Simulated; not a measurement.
# Timings for Ca2Te2: PBE, PBE0 and more

Ca2Te2 has 4 atoms, and is taken here with a charge of +1 and with spin multiplicity 2. A run at the PBE0-D4/def2-TZVP level (172 basis functions) needed 8.5 s, on 4 threads of an Arm Neoverse V2.

Neighbour distances: Ca–Te 2.89 Å, Ca–Ca 3.46 Å. Single points, run with an electronic-structure code. Settings: def2-TZVP (172 functions); unrestricted; no search from other starts; core potential. Each run used 4 threads of an Arm Neoverse V2.

| Method | Energy (hartree) | Wall time | Notes |
| --- | --- | --- | --- |
| PBE-D4 | −1890.73338 | 4.6 s | started from an earlier run |
| r²SCAN-D4 | −1891.32727 | 12 s | started from an earlier run |
| PBE0-D4 | −1890.85677 | 8.5 s |  |

No ratio to PBE-D4 is drawn for r²SCAN-D4 or PBE0-D4, because of different settings or a start from an earlier run.

The PBE0-D4 run was launched with `dft run in.yaml --threads 4 --pin off --events-out ev --progress --plain --max-ram 4787MiB`.

Each time is the wall time of a single run on a host shared with other jobs, which makes it rough. The times of the program are those of a development build of December 2026. Results belong to these settings; their convergence is not shown here.
